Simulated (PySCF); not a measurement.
CH3BrSi: results and run times by method

The system is CH3BrSi in a periodic box. A run at the G₀W₀@PBE0 level (6 atoms, 1×1×1 k mesh) finished in 25 s in PySCF, on 2 threads of an Intel Xeon at 2.7 GHz, building on an earlier run.

Cell: 6 atoms, edges of 13.000, 12.000 and 12.000 Å, angles of 90°. Single points, computed with PySCF 2.14.0. Settings: Gaussian basis 6-31g* (all-electron); a 1×1×1 k mesh; no spin polarisation; integrals read from an earlier run. Hardware for each run: 2 threads of an Intel Xeon at 2.7 GHz.

Method     Gap (eV)  Correlation energy (eV/atom)  Wall time  Notes
RPA@PBE    –         −3.177                        33 s       15 frozen bands; time includes a second solve with a finite-size correction
G₀W₀@PBE0  7.77      –                             25 s       15 frozen bands

No ratio is drawn from the two times, because of a start from an earlier run. The 7.77 eV of G₀W₀@PBE0 is a quasiparticle gap; its starting point has 4.01 eV.

The G₀W₀@PBE0 run was launched with:
    OMP_NUM_THREADS=2 python -u run.py > log

Times are wall-clock times, each measured once on a host shared with other jobs, which makes it rough. Gaps lie between the cell's highest filled and lowest empty level on the k mesh. Results belong to these settings; their convergence is not shown here.
